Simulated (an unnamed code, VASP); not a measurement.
HfTi3N4 at 3 levels of theory: results, times and hardware

The system is a crystal of composition HfTi3N4. A run at the r²SCAN level (8 atoms, 10×10×10 k mesh) needed 11 min in VASP, with 1 MPI rank on an AMD EPYC (Zen 5).

Cell: 8 atoms, space group Pm-3m, edges of 4.342 Å, angles of 90°, 10.23 Å³ per atom. Single points, run with VASP 6.6.1. Settings: a 10×10×10 k mesh; no spin polarisation.

Method  Basis                          Gap (eV)  Pressure (GPa)  Wall time  Hardware                                         Notes
LDA     PAW (Hf_pv, N, Ti_sv), 600 eV  none      −14.6           3.2 min    1 MPI rank, AMD EPYC (Zen 5)                     also fields on a grid
PBE     PAW (Hf_pv, N, Ti_sv), 520 eV  none      −0.3            91 s       1 MPI rank, Intel Xeon 6975P-C (Granite Rapids)
r²SCAN  PAW (Hf_pv, N, Ti_sv), 660 eV  none      −3.1            11 min     1 MPI rank, AMD EPYC (Zen 5)                     also fields on a grid

No ratio to PBE is drawn for r²SCAN, since the runs differ in hardware and settings. The time of r²SCAN includes a first step with PBE, which took 3.1 min.

Starting cell: 8 atoms, space group Pm-3m, edges of 4.306 Å, angles of 90°, 9.98 Å³ per atom. Relaxation of cell and atoms, computed with the unnamed code. Settings: plane waves to 500 eV with PAW; an 8×8×8 k mesh; no spin polarisation; r²SCAN. Result: relaxed volume 10.11 Å³/atom, no gap.

Each step of the r²SCAN (VASP) run was launched with:
    mpirun -np 1 vasp_std > vasp.out

Each time is the wall time of a single run on a shared host, where other jobs can slow it. Results belong to these settings; their convergence is not shown here.
